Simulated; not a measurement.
# The cost of calculations on Al16SiN14

The system is a supercell of composition Al16SiN14 with a charge of −1 per cell. A run at the HSE06 level (31 atoms, 1×1×1 shifted k mesh) took 16 s, on 8 threads of an Intel Xeon 6975P-C (Granite Rapids), building on an earlier run. Every run below took under a minute.

Cell: 31 atoms, edges of 6.260, 6.260 and 10.035 Å, angles of 90°, 90° and 120°, 10.98 Å³ per atom. Single points with forces, run with an electronic-structure code. Settings: a 1×1×1 shifted k mesh; spin-polarised; total moment held. Hardware for each run: 8 threads of an Intel Xeon 6975P-C (Granite Rapids).

| Method | Basis | Gap (eV) | Largest force (eV/Å) | Net moment (μB) | Wall time | Notes |
| --- | --- | --- | --- | --- | --- | --- |
| LDA | PAW (an earlier set), 420 eV | 0.56 | 0.254 | 1.00 | 1.8 s |  |
| PBE | PAW (an earlier set), 550 eV | 0.90 | 0.011 | 1.00 | 2.6 s |  |
| r²SCAN | PAW (an earlier set), 500 eV | 1.55 | 0.230 | 1.00 | 3.8 s |  |
| HSE06 | PAW (an earlier set), 420 eV | 1.85 | 0.302 | 1.00 | 16 s | started from an earlier run; also populations, field gradients and analysis of states |

No ratio to PBE is drawn for r²SCAN or HSE06, since the runs differ in settings. From LDA to HSE06 the gap goes from 0.56 to 1.85 eV. At one k point in this cell, the results of HSE06 may be off.

The HSE06 run was launched with `dft run input.yaml --threads 8 --pin off --max-ram 18841MiB --backend cpu --events-out ev --progress --plain --runs-dir out`.

Each time is the wall time of a single run on a host shared with other jobs, which makes it rough. The times of the program are those of a development build of December 2026. With spin, its times can include a search for a lower state. Gaps lie between the cell's highest filled and lowest empty level on the k mesh. The 1×1×1 mesh is coarse, and a denser one would cost more. Results belong to these settings; their convergence is not shown here.
